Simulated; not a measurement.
# What HF and r²SCAN cost for CH9AlSi2

CH9AlSi2 (SMILES [AlH3-][SiH+]C[SiH3]) has 13 atoms, and is taken here as neutral and with spin multiplicity 1. A run at the r²SCAN-D4/def2-SVP level (113 basis functions) needed 2.1 s, on 2 threads of an Arm Neoverse V2. Every run below took under ten seconds.

Neighbour distances include: Al–Si 2.52 Å, Si–C 1.90 to 1.92 Å, Si–H 1.46 to 1.50 Å, Al–H 1.58 to 1.59 Å. Single points, computed with an electronic-structure code. Hardware for each run: 2 threads of an Arm Neoverse V2.
- r²SCAN-D4 (def2-SVP, 113 functions; no search from other starts): 2.1 s; energy −864.44884 hartree
- HF (STO-3G, 41 functions): 0.18 s; energy −852.79121 hartree

No cost ratio is given, since the runs differ in settings.

The r²SCAN-D4/def2-SVP run was launched with `dft run input.yaml --threads 2 --pin off --max-ram 4350MiB --events-out events.jsonl --progress --plain --runs-dir runs`.

Each time is the wall time of a single run on a shared host, where other jobs can slow it. The program was a development build of December 2026, and later builds may differ in speed. Unless noted, its times include a search for a lower state from other starts. Results belong to these settings; their convergence is not shown here.
